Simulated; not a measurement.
# Timings for C4H8Sn: PBE, CCSD(T) and more

C4H8Sn (SMILES [SnH3][CH2]C1=CC1) has 13 atoms, and is taken here as neutral and with spin multiplicity 1. A run at the CCSD(T)/def2-TZVPP level (286 basis functions) took 3.6 s, on one NVIDIA H100 GPU and 2 threads of an AMD EPYC 7R13 (Zen 3). Every run below took under ten seconds.

Neighbour distances: Sn–C 2.17 Å, C–C 1.29 to 1.50 Å, Sn–H 1.71 Å, C–H 1.08 to 1.09 Å. Single points, run with an electronic-structure code. Settings: core potential. Each one ran with one NVIDIA H100 GPU and 2 threads of an AMD EPYC 7R13 (Zen 3).

| Method | Basis | Energy (hartree) | Correlation energy (hartree) | HOMO–LUMO gap (eV) | Dipole (D) | Wall time | Notes |
| --- | --- | --- | --- | --- | --- | --- | --- |
| PBE-D4 | def2-TZVPP (286 functions) | −371.26466 | – | 4.41 | 0.94 | 2.3 s | also forces |
| r²SCAN-D4 | def2-TZVPP (286 functions) | −371.46081 | – | 4.84 | 0.97 | 2.3 s | also forces |
| B3LYP-D4 | def2-TZVPP (286 functions) | −371.57490 | – | 5.91 | 0.94 | 2.2 s | also forces |
| PBE0-D4 | def2-TZVPP (286 functions) | −371.29684 | – | 6.35 | – | 1.8 s |  |
| ωB97X-V | def2-TZVPP (286 functions) | −371.41587 | – | 10.44 | – | 2.5 s |  |
| B2PLYP | def2-TZVPP (286 functions) | −371.11509 | – | – | – | 2.7 s | 8 frozen orbitals |
| MP2 | def2-QZVPP (550 functions) | −370.66926 | −1.24733 | – | – | 4.6 s | 8 frozen orbitals |
| CCSD(T) | def2-TZVPP (286 functions) | −370.48448 | −1.07110 | – | – | 3.6 s | 8 frozen orbitals |

No ratio to PBE-D4/def2-TZVPP is drawn for the higher levels, because of different settings or a GPU on a shared host.

The CCSD(T)/def2-TZVPP run was launched with `dft run in.yaml --threads 2 --pin off --events-out ev --progress --plain --max-ram 20480MiB --backend cuda --devices 0, --max-vram 18GiB`.

Each time is the wall time of a single run on a host shared with other jobs, which makes it rough. Other jobs may have used the GPU too. The times of the program are those of a development build of December 2026. Unless noted, its times include a search for a lower state from other starts. Results belong to these settings; their convergence is not shown here.
